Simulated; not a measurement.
# The cost of calculations on C2H7NSSi

C2H7NSSi (SMILES C=NCS[SiH3]) has 12 atoms, and is taken here as neutral and with spin multiplicity 1. A run at the CCSD(T)/def2-TZVPP level (275 basis functions) took 2.5 min, on 4 threads of an Intel Xeon Platinum 8259CL (Cascade Lake). Every run below took under five minutes.

Neighbour distances include: Si–S 2.14 Å, C–S 1.82 Å, C–N 1.26 to 1.43 Å, Si–H 1.48 to 1.49 Å. Single points, computed with an electronic-structure code. Hardware for each run: 4 threads of an Intel Xeon Platinum 8259CL (Cascade Lake).

| Method | Basis | Energy (hartree) | Correlation energy (hartree) | HOMO–LUMO gap (eV) | Dipole (D) | Wall time | Notes |
| --- | --- | --- | --- | --- | --- | --- | --- |
| PBE-D4 | def2-TZVPP (275 functions) | −822.42966 | – | 3.73 | 2.30 | 4.1 s | also forces |
| r²SCAN-D4 | def2-TZVPP (275 functions) | −822.78470 | – | 4.20 | 2.40 | 6.0 s | also forces |
| PBE0-D4 | def2-TZVPP (275 functions) | −822.50205 | – | 6.04 | – | 4.4 s |  |
| ωB97M-V | def2-TZVPP (275 functions) | −822.80852 | – | 10.43 | 2.43 | 14 s | also forces |
| ωB97X-V | def2-TZVPP (275 functions) | −822.77168 | – | 10.70 | – | 11 s |  |
| B2PLYP | def2-TZVPP (275 functions) | −822.55122 | – | – | – | 9.0 s | 13 frozen orbitals |
| MP2 | def2-QZVPP (521 functions) | −821.70860 | −0.89763 | – | – | 35 s | 13 frozen orbitals |
| CCSD(T) | def2-TZVPP (275 functions) | −821.71718 | −0.93258 | – | – | 2.5 min | 13 frozen orbitals |

On like hardware and at like settings, r²SCAN-D4/def2-TZVPP took about 1.5 times as long as PBE-D4/def2-TZVPP, and ωB97M-V/def2-TZVPP about 3.4 times. No ratio to PBE-D4/def2-TZVPP is drawn for the other higher levels, since the runs differ in settings.

The CCSD(T)/def2-TZVPP run was launched with `dft run in.yaml --threads 4 --pin off --events-out ev --progress --plain --max-ram 10444MiB`.

Each time is the wall time of a single run on a shared host, where other jobs can slow it. The program was a development build of December 2026, and later builds may differ in speed. Unless noted, its times include a search for a lower state from other starts. Results belong to these settings; their convergence is not shown here.
